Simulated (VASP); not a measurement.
# How long does HSE06 take for GaBPN?

The system is an interface cell of composition GaBPN. A run at the HSE06 level (4 atoms, 6×6×1 k mesh) finished in 26 min in VASP, with 1 MPI rank on an AMD EPYC (Zen 5).

Cell: 4 atoms, edges of 3.190, 3.190 and 18.200 Å, angles of 90°, 90° and 120°. Single points with forces and stress, computed with VASP 6.6.1. Settings: no spin polarisation.
- PBE (plane waves to 520 eV with PAW (B, Ga_d, N, P); 12×12×1 mesh): 97 s with 1 MPI rank on an Intel Xeon Platinum 8481C (Sapphire Rapids); gap 0.67 eV, largest force 0.065 eV/Å
- r²SCAN+rVV10 (plane waves to 580 eV with PAW (B, Ga_d, N, P); 12×12×1 mesh; also fields on a grid): 8.0 min with 1 MPI rank on an Intel Xeon Platinum 8488C (Sapphire Rapids); gap 0.85 eV, largest force 0.005 eV/Å
- HSE06 (plane waves to 520 eV with PAW (B, Ga_d, N, P); 6×6×1 mesh): 26 min with 1 MPI rank on an AMD EPYC (Zen 5); gap 1.15 eV, largest force 0.082 eV/Å

No ratio to PBE is drawn for r²SCAN+rVV10 or HSE06, since the runs differ in hardware and settings. The times of r²SCAN+rVV10 and HSE06 include a first step with PBE, which took 80 s and 33 s. A busy host probably lengthened the run of r²SCAN+rVV10.

Each step of the HSE06 run was launched with `mpirun -np 1 vasp_std > vasp.out`.

Each time is the wall time of a single run on a host shared with other jobs, which makes it rough. Gaps lie between the cell's highest filled and lowest empty level on the k mesh. The results hold for the settings shown, and need not be converged.
